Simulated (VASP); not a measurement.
# What PBEsol and r²SCAN cost for UAu2

The system is a crystal of composition UAu2. A run at the r²SCAN level (3 atoms, 6×6×7 k mesh) finished in 17 min in VASP, with 1 MPI rank on an Intel Xeon Platinum 8375C (Ice Lake).

Cell: 3 atoms, space group P6/mmm, edges of 4.780, 4.780 and 2.930 Å, angles of 90°, 90° and 120°, 19.33 Å³ per atom. Single point with forces, stress and populations, computed with VASP 6.6.1. Settings: plane waves to 500 eV with PAW (Au, U); an 8×8×10 k mesh; spin-polarised. PBEsol took 2.0 min with 1 MPI rank on an Intel Xeon Platinum 8488C (Sapphire Rapids). Result: no gap, pressure 0.0 GPa, net moment 2.14 μB.

Another cell: 3 atoms, space group P-3m1, edges of 4.813, 4.813 and 3.146 Å, angles of 90°, 90° and 120°, 21.04 Å³ per atom. Single point with forces, stress and fields on a grid, run with VASP 6.6.1. Settings: plane waves to 800 eV with PAW (Au, U); a 6×6×7 k mesh; no spin polarisation. r²SCAN took 17 min with 1 MPI rank on an Intel Xeon Platinum 8375C (Ice Lake). Result: no gap, pressure −5.3 GPa, largest force 0.389 eV/Å.

The time of r²SCAN includes a first step with PBE, which took 5.2 min.

Each step of the r²SCAN run was launched with `mpirun -np 1 vasp_std > vasp.out`.

Times are wall-clock times, each measured once on a host shared with other jobs, which makes it rough. Some runs may not have reached the lowest state. Results belong to these settings; their convergence is not shown here.
